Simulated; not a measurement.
# Ga2AlNH5Cl: results and run times by method

Ga2AlNH5Cl has 10 atoms, and is taken here with a charge of +1 and with spin multiplicity 2. A run at the CCSD(T)/def2-TZVPP level (281 basis functions) took 24 s, on one NVIDIA H100 GPU and 2 threads of an AMD EPYC 7R13 (Zen 3). Every run below took under a minute.

Neighbour distances include: Ga–Ga 2.46 Å, Ga–Cl 2.16 Å, Ga–Al 3.00 Å, Ga–N 1.88 Å. Single points, computed with an electronic-structure code. Settings: unrestricted. Hardware for each run: one NVIDIA H100 GPU and 2 threads of an AMD EPYC 7R13 (Zen 3).

| Method | Basis | Energy (hartree) | Correlation energy (hartree) | Wall time | Notes |
| --- | --- | --- | --- | --- | --- |
| PBE-D4 | def2-TZVPP (281 functions) | −4608.95665 | – | 21 s |  |
| r²SCAN-D4 | def2-TZVPP (281 functions) | −4609.82184 | – | 17 s |  |
| B3LYP-D4 | def2-TZVPP (281 functions) | −4610.08074 | – | 13 s |  |
| PBE0-D4 | def2-TZVPP (281 functions) | −4609.09067 | – | 21 s |  |
| ωB97M-V | def2-TZVPP (281 functions) | −4609.63966 | – | 12 s |  |
| B2PLYP | def2-TZVPP (281 functions) | −4608.89900 | – | 14 s | 29 frozen orbitals |
| MP2 | def2-QZVPP (525 functions) | −4606.66967 | −1.44632 | 18 s | 29 frozen orbitals |
| CCSD(T) | def2-TZVPP (281 functions) | −4606.11065 | −0.99121 | 24 s | 29 frozen orbitals |

No ratio to PBE-D4/def2-TZVPP is drawn for the higher levels, because of different settings or searches for a lower state.

The CCSD(T)/def2-TZVPP run was launched with `dft run in.yaml --threads 2 --pin off --events-out ev --progress --plain --max-ram 32768MiB --backend cuda --devices 0, --max-vram 18GiB`.

Each time is the wall time of a single run on a host shared with other jobs, which makes it rough. Other jobs may have used the GPU too. The times of the program are those of a development build of December 2026. Unless noted, its times include a search for a lower state from other starts. Results belong to these settings; their convergence is not shown here.
